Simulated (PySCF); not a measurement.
# The cost of calculations on C8H21BPS

C8H21BPS (SMILES [BH3-]P(=S)(C(C)(C)C)C(C)(C)C) has 32 atoms, and is taken here with a charge of −1 and with spin multiplicity 1. An NMR calculation at the PBE0/pcSseg-1 level (306 basis functions) needed 4.6 min in PySCF, on 1 thread of an Intel Xeon Platinum 8488C (Sapphire Rapids).

Neighbour distances include: P–S 2.02 Å, C–P 1.91 to 1.92 Å, B–P 1.95 Å, C–C 1.52 to 1.53 Å. NMR calculations, run with PySCF 2.14.0 (with in-house routines). Settings: pcSseg-1 (306 functions); density fitting. Each run used 1 thread of an Intel Xeon Platinum 8488C (Sapphire Rapids).
- PBE: 4.0 min; mean C shielding 146.3 ppm, mean H shielding 29.92 ppm, HOMO–LUMO gap 4.11 eV
- PBE0 (also field gradients and fields on a grid): 4.6 min; mean C shielding 152.5 ppm, mean H shielding 30.10 ppm, HOMO–LUMO gap 6.00 eV

No ratio is drawn from the two times, since the runs differ in settings.

Times are wall-clock times, each measured once on a host shared with other jobs, which makes it rough. Results belong to these settings; their convergence is not shown here.
